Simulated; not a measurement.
# Timings for Ti2H3O4Cl3: PBE, CCSD(T) and more

Ti2H3O4Cl3 has 12 atoms, and is taken here as neutral and with spin multiplicity 1. A run at the CCSD(T)/def2-TZVPP level needed 60 s, on one NVIDIA H100 GPU and 4 threads of an AMD EPYC 7R13 (Zen 3). Every run below took under five minutes.

Neighbour distances: Ti–Ti 3.34 Å, Ti–Cl 2.18 to 2.21 Å, Ti–O 1.71 to 1.87 Å, O–H 0.96 to 0.97 Å. Single points, run with an electronic-structure code. Settings: def2-TZVPP.

| Method | Energy (hartree) | Dipole (D) | Wall time | Hardware | Notes |
| --- | --- | --- | --- | --- | --- |
| LDA | −3372.32632 | 4.41 | 4.2 s | 8 threads, Intel Xeon Platinum 8375C (Ice Lake) | also forces |
| PBE-D4 | −3381.66903 | 4.44 | 4.9 s | 8 threads, Intel Xeon Platinum 8375C (Ice Lake) | also forces |
| B97M-V | −3382.07422 | 4.45 | 16 s | 8 threads, Intel Xeon Platinum 8375C (Ice Lake) | also forces |
| r²SCAN-D4 | −3382.68033 | 4.48 | 8.8 s | 8 threads, Intel Xeon Platinum 8375C (Ice Lake) | also forces |
| B3LYP-D4 | −3383.04019 | 4.37 | 13 s | 8 threads, Intel Xeon Platinum 8375C (Ice Lake) | also forces |
| PBE0-D4 | −3381.76500 | 4.41 | 14 s | 8 threads, Intel Xeon Platinum 8375C (Ice Lake) | also forces |
| ωB97M-V | −3382.65330 | 4.47 | 22 s | 8 threads, Intel Xeon Platinum 8375C (Ice Lake) | also forces |
| B2PLYP | −3382.04359 | – | 14 s | 8 threads, Intel Xeon Platinum 8375C (Ice Lake) |  |
| MP2 | −3379.56706 | – | 11 s | 8 threads, Intel Xeon Platinum 8375C (Ice Lake) |  |
| CCSD(T) | −3379.71521 | – | 60 s | 1 × NVIDIA H100 + 4 threads, AMD EPYC 7R13 (Zen 3) |  |

With matching settings and hardware, r²SCAN-D4 took about 1.8 times as long as PBE-D4, and ωB97M-V about 4.5 times. No ratio to PBE-D4 is drawn for B2PLYP, MP2 or CCSD(T), since the runs differ in hardware or settings.

The MP2 run was launched with `dft run input.yaml --threads 8 --pin off --max-ram 18432MiB --backend cpu --events-out ev --progress --plain --runs-dir out`.

Times are wall-clock times, each measured once on a shared host, where other jobs can slow it. Other jobs may have used the GPU too. The program was a development build of December 2026, and later builds may differ in speed. Unless noted, its times include a search for a lower state from other starts. The results hold for the settings shown, and need not be converged.
